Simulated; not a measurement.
# Si2NH6 at 2 levels of theory: results, times and hardware

Si2NH6 has 9 atoms, and is taken here with a charge of +1 and with spin multiplicity 1. A run at the r²SCAN-D4/def2-SVP level (80 basis functions) needed 2.0 s, on 1 thread of an Arm Neoverse V1. Every run below took under ten seconds.

Neighbour distances: Si–N 2.07 Å, Si–H 1.48 to 1.61 Å, N–H 1.02 Å. No bond of normal length joins SiNH4 and SiH2, which come within 2.09 Å. Single points, computed with an electronic-structure code. Each one ran with 1 thread of an Arm Neoverse V1.
- r²SCAN-D4 (def2-SVP, 80 functions; no search from other starts): 2.0 s; energy −636.66483 hartree
- HF (STO-3G, 29 functions): 0.14 s; energy −628.17416 hartree

No ratio is drawn from the two times, since the runs differ in settings.

The r²SCAN-D4/def2-SVP run was launched with `dft run input.yaml --threads 1 --pin off --max-ram 2610MiB --events-out events.jsonl --progress --plain --runs-dir runs`.

Times are wall-clock times, each measured once on a host shared with other jobs, which makes it rough. The program was a development build of December 2026, and later builds may differ in speed. Unless noted, its times include a search for a lower state from other starts. The results hold for the settings shown, and need not be converged.
